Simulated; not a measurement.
The cost of calculations on C5H5NSSi

C5H5NSSi (SMILES N#CC1=CC=C[SiH2]S1) has 13 atoms, and is taken here as neutral and with spin multiplicity 1. A run at the CCSD(T)/def2-SVP level (145 basis functions) took 41 s, on 2 threads of an Intel Xeon at 2.7 GHz.

Neighbour distances include: Si–S 2.17 Å, C–S 1.76 Å, Si–C 1.86 Å, C–N 1.16 Å. Single points, computed with an electronic-structure code. Hardware for each run: 2 threads of an Intel Xeon at 2.7 GHz.

Method   Basis                       Energy (hartree)  Correlation energy (hartree)  Wall time  Notes
MP2      def2-TZVPP (340 functions)  −934.50846        −1.25165                      24 s       16 frozen orbitals
CCSD(T)  def2-SVP (145 functions)    −933.85678        −1.11894                      41 s       16 frozen orbitals

No ratio is drawn from the two times, since the runs differ in settings.

Another geometry was used too. Neighbour distances include: Si–S 2.18 Å, C–S 1.74 Å, Si–C 1.86 Å, C–N 1.15 Å. Single point, run with an electronic-structure code. Settings: def2-SVP (145 functions); no search from other starts. r²SCAN-D4 took 2.9 s on 2 threads of an Intel Xeon at 2.7 GHz. Result: energy −935.35421 hartree, HOMO–LUMO gap 2.75 eV.

The CCSD(T)/def2-SVP run was launched with:
    dft run input.yaml --threads 2 --pin off --max-ram 5220MiB --events-out events.jsonl --progress --plain --runs-dir runs

Each time is the wall time of a single run on a host shared with other jobs, which makes it rough. The times of the program are those of a development build of December 2026. Unless noted, its times include a search for a lower state from other starts. The results hold for the settings shown, and need not be converged.
